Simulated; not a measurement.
# What PBE and HSE06 cost for LiAu

The system is a crystal of composition LiAu. A run at the HSE06 level (2 atoms, 12×12×12 k mesh) finished in 34 min, on 2 threads of an Arm Neoverse N1.

Cell: 2 atoms, space group R-3m, edges of 4.629 Å, angles of 36.9°, 16.04 Å³ per atom. Single points with forces, stress and fields on a grid, computed with an electronic-structure code. Settings: no spin polarisation.

| Method | Basis | k mesh | Gap (eV) | Pressure (GPa) | Wall time | Hardware | Notes |
| --- | --- | --- | --- | --- | --- | --- | --- |
| PBE | PAW, 520 eV | 18×18×18 | none | 0.0 | 23 s | 1 thread, Intel Xeon Platinum 8259CL (Cascade Lake) |  |
| HSE06 | PAW, 420 eV | 12×12×12 | none | −1.2 | 34 min | 2 threads, Arm Neoverse N1 | also bands on a path, DOS and populations |

No ratio is drawn from the two times, since the runs differ in hardware and settings.

The HSE06 run was launched with `dft run input.yaml --threads 2 --pin off --max-ram 5120MiB --backend cpu --events-out ev --progress --plain --runs-dir out`.

Each time is the wall time of a single run on a shared host, where other jobs can slow it. The program was a development build of December 2026, and later builds may differ in speed. The results hold for the settings shown, and need not be converged.
